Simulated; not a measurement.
The cost of calculations on HfSb2

The system is a crystal of composition HfSb2. A relaxation of cell and atoms at the r²SCAN level (6 atoms, 4×4×4 k mesh) needed 2.2 min, on 1 thread of a virtual AMD Turin (Zen 5). Every run below took under five minutes.

Starting cell: 6 atoms, space group Pn-3m, edges of 5.364 Å, angles of 90°, 25.73 Å³ per atom. Relaxations of cell and atoms, computed with an electronic-structure code. Settings: a 4×4×4 k mesh; no spin polarisation.

Method  Basis        Relaxed volume (Å³/atom)  Gap (eV)  Wall time  Hardware
PBE     PAW, 420 eV  41.33                     none      1.8 min    1 thread, Arm Neoverse V1
r²SCAN  PAW, 500 eV  40.69                     none      2.2 min    1 thread, virtual AMD Turin (Zen 5)

No cost ratio is given, since the runs differ in hardware and settings.

The r²SCAN run was launched with:
    dft run input.yaml --threads 1 --pin off --max-ram 3072MiB --backend cpu --events-out ev --progress --plain --runs-dir out

Each time is the wall time of a single run on a host shared with other jobs, which makes it rough. The program was a development build of December 2026, and later builds may differ in speed. Results belong to these settings; their convergence is not shown here.
